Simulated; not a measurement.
# CrB at 8 levels of theory: results, times and hardware

CrB has 2 atoms, and is taken here as neutral and with spin multiplicity 6, which need not be its ground state. A run at the RPA@PBE/def2-SVP level (45 basis functions) took 12 s, on 1 thread of an AMD EPYC 7R13 (Zen 3). Every run below took under a minute.

Neighbour distances: Cr–B 2.12 Å. Single points, computed with an electronic-structure code. Settings: def2-SVP (45 functions); unrestricted. Hardware for each run: 1 thread of an AMD EPYC 7R13 (Zen 3).

| Method | Energy (hartree) | Correlation energy (hartree) | Dipole (D) | Wall time | Notes |
| --- | --- | --- | --- | --- | --- |
| PBE | −1068.70091 | – | – | 10 s |  |
| r²SCAN | −1068.93659 | – | 3.33 | 21 s | also forces |
| HF | −1067.69920 | – | – | 3.6 s |  |
| B3LYP | −1068.99257 | – | – | 7.0 s |  |
| PBE0 | −1068.72313 | – | 3.40 | 7.5 s | also forces |
| r²SCANh | −1068.92417 | – | – | 20 s |  |
| B2PLYP | −1068.64586 | – | – | 14 s | 10 frozen orbitals |
| RPA@PBE | −1067.95203 | −0.31811 | – | 12 s | 10 frozen orbitals |

No ratio to PBE is drawn for the higher levels, because of different settings or searches for a lower state. ⟨S²⟩ of the unrestricted determinant reaches 9.75, against 8.75 for a pure spin state.

The RPA@PBE run was launched with `dft run in.yaml --threads 1 --pin off --events-out ev --progress --plain --max-ram 4096MiB --backend cpu`.

Times are wall-clock times, each measured once on a host shared with other jobs, which makes it rough. The times of the program are those of a development build of December 2026. Unless noted, its times include a search for a lower state from other starts. The results hold for the settings shown, and need not be converged.
